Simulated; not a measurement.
# How long does CCSD(T) take for CH6AlClN2?

CH6AlClN2 has 11 atoms, and is taken here as neutral and with spin multiplicity 1. A run at the CCSD(T)/def2-TZVPP level (261 basis functions) needed 2.8 min, on 4 threads of an Arm Neoverse V1. Every run below took under five minutes.

Neighbour distances include: Al–Cl 2.12 Å, Al–N 1.77 to 2.00 Å, Al–C 1.93 Å, C–N 1.54 Å. Single points, run with an electronic-structure code. Each one ran with 4 threads of an Arm Neoverse V1.

| Method | Basis | Energy (hartree) | Correlation energy (hartree) | HOMO–LUMO gap (eV) | Dipole (D) | Wall time | Notes |
| --- | --- | --- | --- | --- | --- | --- | --- |
| LDA | def2-TZVPP (261 functions) | −850.22926 | – | 4.84 | – | 1.4 s |  |
| BLYP-D4 | def2-TZVPP (261 functions) | −854.00863 | – | 4.73 | – | 2.3 s |  |
| B97M-V | def2-TZVPP (261 functions) | −853.85971 | – | 5.42 | – | 11 s |  |
| r²SCAN-D4 | def2-TZVPP (261 functions) | −853.91583 | – | 5.79 | 3.95 | 6.0 s | also forces |
| CAM-B3LYP-D4 | def2-TZVPP (261 functions) | −854.01206 | – | 9.27 | – | 4.0 s |  |
| HSE06-D4 | def2-TZVPP (261 functions) | −853.59659 | – | 6.28 | – | 3.9 s |  |
| PBE0-D4 | def2-TZVPP (261 functions) | −853.61903 | – | 7.05 | – | 3.4 s |  |
| PBE-QIDH | def2-TZVPP (261 functions) | −853.42393 | – | – | – | 6.5 s | 13 frozen orbitals |
| MP2 | def2-QZVPP (491 functions) | −852.84717 | −0.93719 | – | – | 24 s | 13 frozen orbitals |
| RPA@PBE | def2-TZVPP (261 functions) | −853.24676 | −1.41578 | – | – | 7.0 s | 13 frozen orbitals |
| CCSD(T) | def2-TZVPP (261 functions) | −852.83286 | −0.95036 | – | – | 2.8 min | 13 frozen orbitals |

At the same numerical settings on the same kind of machine, PBE-QIDH/def2-TZVPP took about 4.5 times as long as LDA/def2-TZVPP, RPA@PBE/def2-TZVPP about 4.8 times and CCSD(T)/def2-TZVPP about 120 times. No ratio to LDA/def2-TZVPP is drawn for r²SCAN-D4/def2-TZVPP or MP2/def2-QZVPP, since the runs differ in settings.

The CCSD(T)/def2-TZVPP run was launched with `dft run in.yaml --threads 4 --pin off --events-out ev --progress --plain --max-ram 10444MiB`.

Each time is the wall time of a single run on a host shared with other jobs, which makes it rough. The program was a development build of December 2026, and later builds may differ in speed. Unless noted, its times include a search for a lower state from other starts. The results hold for the settings shown, and need not be converged.
